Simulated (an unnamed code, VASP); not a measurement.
# How long does r²SCAN take for W22?

The system is an interface cell of composition W22. A relaxation of the atoms and part of the cell at the r²SCAN+rVV10 level (22 atoms, 14×6×4 k mesh) needed 2.9 min in the unnamed code, on one NVIDIA H100 GPU and 2 threads of an AMD EPYC 7R13 (Zen 3).

Starting cell: 22 atoms, edges of 3.161, 7.069 and 16.267 Å, angles of 90°. Relaxation of the atoms and part of the cell, run with the unnamed code. Settings: plane waves to 500 eV with PAW (an earlier set); a 14×6×4 k mesh; no spin polarisation. r²SCAN+rVV10 took 2.9 min on one NVIDIA H100 GPU and 2 threads of an AMD EPYC 7R13 (Zen 3). Result: no gap.

Another structure of this composition: 22 atoms, edges of 3.184, 7.119 and 17.571 Å, angles of 90°. Single point with forces, stress and fields on a grid, computed with VASP 6.6.1. Settings: plane waves to 400 eV with PAW (W_sv); an 8×4×3 k mesh; no spin polarisation; PBE. Result: no gap, largest force 0.075 eV/Å.

Each time is the wall time of a single run on a host shared with other jobs, which makes it rough. Other jobs may have used the GPU too. The unnamed code was a development build of December 2026, and later builds may differ in speed. Results belong to these settings; their convergence is not shown here.
